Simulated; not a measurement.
# Rb3 at 4 levels of theory: results, times and hardware

Rb3 has 3 atoms, and is taken here with a charge of +1 and with spin multiplicity 1. A run at the CCSD(T)/def2-TZVPP level (120 basis functions) finished in 4.7 s, on 4 threads of an Arm Neoverse V1, building on an earlier run.

Neighbour distances: Rb–Rb 4.48 Å. Single points, computed with an electronic-structure code. Settings: core potential. Each one ran with 4 threads of an Arm Neoverse V1.
- PBE (def2-TZVP, 99 functions; no search from other starts; started from an earlier run): 1.3 s; energy −72.14497 hartree, HOMO–LUMO gap 0.65 eV
- r²SCAN (def2-TZVP, 99 functions; no search from other starts; started from an earlier run): 2.4 s; energy −72.18118 hartree, HOMO–LUMO gap 0.81 eV
- PBE0 (def2-TZVP, 99 functions): 1.2 s; energy −72.14127 hartree, HOMO–LUMO gap 1.38 eV
- CCSD(T) (def2-TZVPP, 120 functions; no frozen orbitals; no search from other starts; started from an earlier run): 4.7 s; energy −71.62911 hartree, correlation energy −0.34087 hartree

No ratio to PBE/def2-TZVP is drawn for r²SCAN/def2-TZVP, PBE0/def2-TZVP or CCSD(T)/def2-TZVPP, because of different settings or a start from an earlier run.

The CCSD(T)/def2-TZVPP run was launched with `dft run in.yaml --threads 4 --pin off --events-out ev --progress --plain --max-ram 3916MiB`.

Times are wall-clock times, each measured once on a shared host, where other jobs can slow it. The program was a development build of December 2026, and later builds may differ in speed. Unless noted, its times include a search for a lower state from other starts. Results belong to these settings; their convergence is not shown here.
